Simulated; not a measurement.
# What HF and r²SCAN cost for CH5BeNS

CH5BeNS (SMILES C[N]1[BeH-][SH+]1) has 9 atoms, and is taken here as neutral and with spin multiplicity 1. A run at the r²SCAN-D4/def2-SVP level (80 basis functions) finished in 1.4 s, on 2 threads of an AMD EPYC 7R43 (Zen 3). Every run below took under ten seconds.

Neighbour distances include: N–S 1.70 Å, Be–S 2.12 Å, C–N 1.43 Å, Be–N 1.52 Å. Single points, run with an electronic-structure code. Hardware for each run: 2 threads of an AMD EPYC 7R43 (Zen 3).
- r²SCAN-D4 (def2-SVP, 80 functions; no search from other starts): 1.4 s; energy −508.48386 hartree
- HF (STO-3G, 29 functions): 0.18 s; energy −501.68794 hartree

No cost ratio is given, since the runs differ in settings.

The r²SCAN-D4/def2-SVP run was launched with `dft run input.yaml --threads 2 --pin off --max-ram 4350MiB --events-out events.jsonl --progress --plain --runs-dir runs`.

Times are wall-clock times, each measured once on a host shared with other jobs, which makes it rough. The program was a development build of December 2026, and later builds may differ in speed. Unless noted, its times include a search for a lower state from other starts. The results hold for the settings shown, and need not be converged.
